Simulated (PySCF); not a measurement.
# How long does PBE0 take for C7H7NO?

C7H7NO (SMILES CC(=O)c1ccncc1) has 16 atoms, and is taken here as neutral and with spin multiplicity 1. An NMR calculation at the PBE0/pcSseg-2 level (422 basis functions) took 3.2 min in PySCF, on 2 threads of an Intel Xeon at 2.5 GHz. Every run below took under five minutes.

Neighbour distances: C–O 1.21 Å, C–N 1.33 Å, C–C 1.38 to 1.50 Å, C–H 1.08 to 1.09 Å. NMR calculations, computed with PySCF 2.14.0 (with in-house routines). Settings: pcSseg-2 (422 functions); density fitting. Hardware for each run: 2 threads of an Intel Xeon at 2.5 GHz.

| Method | Mean C shielding (ppm) | Mean H shielding (ppm) | HOMO–LUMO gap (eV) | Wall time | Notes |
| --- | --- | --- | --- | --- | --- |
| KT3 | 55.5 | 25.74 | 3.16 | 3.5 min |  |
| B97-2 | 49.3 | 25.59 | 5.08 | 2.5 min |  |
| PBE0 | 47.2 | 25.43 | 5.40 | 3.2 min | also field gradients |
| ωB97X-D | 45.8 | 25.53 | 9.06 | 3.7 min |  |

At the same numerical settings on the same kind of machine, ωB97X-D took about as long as KT3. No ratio to KT3 is drawn for PBE0, since the runs differ in settings.

Times are wall-clock times, each measured once on a shared host, where other jobs can slow it. Results belong to these settings; their convergence is not shown here.
